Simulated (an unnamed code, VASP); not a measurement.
Timings for SnSiF2: PBE, HSE06 and more

The system is a slab of composition SnSiF2. A run at the HSE06 level (4 atoms, 6×6×1 k mesh) needed 1.9 min in the unnamed code, on 4 threads of an AMD EPYC 9R45 (Zen 5).

Cell: 4 atoms, edges of 4.416, 4.416 and 32.005 Å, angles of 90°, 90° and 120°. Single points with forces, stress and bands on a path, computed with the unnamed code. Settings: a 6×6×1 k mesh; no spin polarisation.

Method  Basis        Gap (eV)  Largest force (eV/Å)  Wall time  Hardware                          Notes
LDA     PAW, 420 eV  0.30      0.205                 1.5 s      4 threads, AMD EPYC 9R45 (Zen 5)
PBE     PAW, 420 eV  0.41      0.573                 7.3 s      2 threads, Arm Neoverse V1
r²SCAN  PAW, 500 eV  0.62      0.001                 4.8 s      4 threads, AMD EPYC 9R45 (Zen 5)
HF      PAW, 420 eV  6.44      0.758                 2.9 min    4 threads, AMD EPYC 9R45 (Zen 5)  also fields on a grid
HSE06   PAW, 420 eV  1.10      0.119                 1.9 min    4 threads, AMD EPYC 9R45 (Zen 5)
PBE0    PAW, 420 eV  1.73      0.113                 1.9 min    4 threads, AMD EPYC 9R45 (Zen 5)

On like hardware and at like settings, PBE0 took about 77 times as long as LDA. No ratio to LDA is drawn for r²SCAN, since the runs differ in settings. The gap is 0.69 eV wider with HSE06 than with PBE.

The starting cell is the same as above. Relaxation of the atoms and part of the cell, computed with the unnamed code. Further output: fields on a grid. Settings: plane waves to 420 eV with PAW; a 6×6×1 k mesh; no spin polarisation. HSE06 took 5.5 min on 4 threads of an AMD EPYC 9R45 (Zen 5). Result: gap 1.12 eV.

The cell is the same as at the start above. Single points with forces and stress, computed with VASP 6.6.1. Settings: a 6×6×1 k mesh; no spin polarisation.

Method  Basis                      Gap (eV)  Largest force (eV/Å)  Notes
PBE     PAW (F, Si, Sn_d), 520 eV  0.41      0.785                 also fields on a grid
r²SCAN  PAW (F, Si, Sn_d), 580 eV  0.61      0.246
PBE0    PAW (F, Si, Sn_d), 520 eV  1.74      0.156                 also fields on a grid

The gap is 1.33 eV wider with PBE0 than with PBE.

Another structure of this composition, at the start: 4 atoms, edges of 4.468, 4.468 and 32.005 Å, angles of 90°, 90° and 120°. Relaxations of the atoms and part of the cell, run with the unnamed code. Settings: a 6×6×1 k mesh; no spin polarisation. Each one ran with 4 threads of an AMD EPYC 9R45 (Zen 5).

Method  Basis        Gap (eV)  Wall time
LDA     PAW, 420 eV  0.32      8.5 s
r²SCAN  PAW, 500 eV  0.62      21 s

No cost ratio is given, since the runs differ in settings.

The HSE06 (single point) run was launched with:
    dft run input.yaml --threads 4 --pin off --max-ram 5529MiB --backend cpu --events-out ev --progress --plain --runs-dir out

Times are wall-clock times, each measured once on a host shared with other jobs, which makes it rough. The times of the unnamed code are those of a development build of December 2026. Gaps lie between the cell's highest filled and lowest empty level on the k mesh. Results belong to these settings; their convergence is not shown here.
